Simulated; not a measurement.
# How long does B3LYP take for C5H15NbO5?

C5H15NbO5 has 26 atoms, and is taken here with a charge of +1 and with spin multiplicity 2. A run at the B3LYP-D4/def2-TZVP level (440 basis functions) needed 53 s, on 4 threads of an Arm Neoverse V2, building on an earlier run. Every run below took under five minutes.

Neighbour distances: Nb–O 1.89 to 1.93 Å, C–O 1.39 to 1.40 Å, C–H 1.10 to 1.11 Å. Single points, run with an electronic-structure code. Settings: def2-TZVP (440 functions); unrestricted; no search from other starts; core potential. Hardware for each run: 4 threads of an Arm Neoverse V2.

| Method | Energy (hartree) | Wall time | Notes |
| --- | --- | --- | --- |
| PBE-D4 | −632.15903 | 47 s | started from an earlier run |
| B3LYP-D4 | −632.82401 | 53 s | started from an earlier run |
| PBE0-D4 | −632.10201 | 71 s |  |

No ratio to PBE-D4 is drawn for B3LYP-D4 or PBE0-D4, because of different settings or a start from an earlier run.

The B3LYP-D4 run was launched with `dft run in.yaml --threads 4 --pin off --events-out ev --progress --plain --max-ram 6963MiB`.

Each time is the wall time of a single run on a shared host, where other jobs can slow it. The times of the program are those of a development build of December 2026. Results belong to these settings; their convergence is not shown here.
